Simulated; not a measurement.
# C4H4F6O: results and run times by method

C4H4F6O (SMILES FC(F)C(F)COC(F)(F)F) has 15 atoms, and is taken here as neutral and with spin multiplicity 1. A run at the CCSD(T)/def2-TZVPP level (397 basis functions) took 44 s, on one NVIDIA H100 GPU and 4 threads of an AMD EPYC 7R13 (Zen 3). Every run below took under a minute.

Neighbour distances: C–F 1.32 to 1.38 Å, C–O 1.34 to 1.42 Å, C–C 1.50 to 1.52 Å, C–H 1.09 Å. Single points, computed with an electronic-structure code. Hardware for each run: one NVIDIA H100 GPU and 4 threads of an AMD EPYC 7R13 (Zen 3).

| Method | Basis | Energy (hartree) | Correlation energy (hartree) | HOMO–LUMO gap (eV) | Dipole (D) | Wall time | Notes |
| --- | --- | --- | --- | --- | --- | --- | --- |
| BLYP-D4 | def2-TZVPP (397 functions) | −829.38466 | – | 8.11 | – | 3.3 s |  |
| revPBE-D4 | def2-TZVPP (397 functions) | −829.24029 | – | 8.13 | – | 5.5 s |  |
| B97M-V | def2-TZVPP (397 functions) | −829.25129 | – | 9.03 | – | 3.4 s |  |
| r²SCAN-D4 | def2-TZVPP (397 functions) | −829.12598 | – | 8.93 | 1.93 | 4.1 s | also forces |
| HSE06-D4 | def2-TZVPP (397 functions) | −828.63524 | – | 10.20 | – | 6.0 s |  |
| PBE0-D4 | def2-TZVPP (397 functions) | −828.67099 | – | 10.99 | – | 4.4 s |  |
| r²SCANh-D4 | def2-TZVPP (397 functions) | −829.08147 | – | 10.01 | – | 4.1 s |  |
| B2PLYP | def2-TZVPP (397 functions) | −828.98783 | – | – | – | 6.0 s | 11 frozen orbitals |
| MP2 | def2-QZVPP (747 functions) | −828.27300 | −2.56708 | – | – | 8.0 s | 11 frozen orbitals |
| RPA@PBE | def2-TZVPP (397 functions) | −829.10722 | −3.57485 | – | – | 4.0 s | 11 frozen orbitals |
| CCSD(T) | def2-TZVPP (397 functions) | −828.13630 | −2.46579 | – | – | 44 s | 11 frozen orbitals |

No ratio to BLYP-D4/def2-TZVPP is drawn for the higher levels, because of different settings or a GPU on a shared host.

The CCSD(T)/def2-TZVPP run was launched with `dft run in.yaml --threads 4 --pin off --events-out ev --progress --plain --max-ram 66560MiB --backend cuda --devices 0, --max-vram 37GiB`.

Times are wall-clock times, each measured once on a shared host, where other jobs can slow it. Other jobs may have used the GPU too. The times of the program are those of a development build of December 2026. Unless noted, its times include a search for a lower state from other starts. The results hold for the settings shown, and need not be converged.
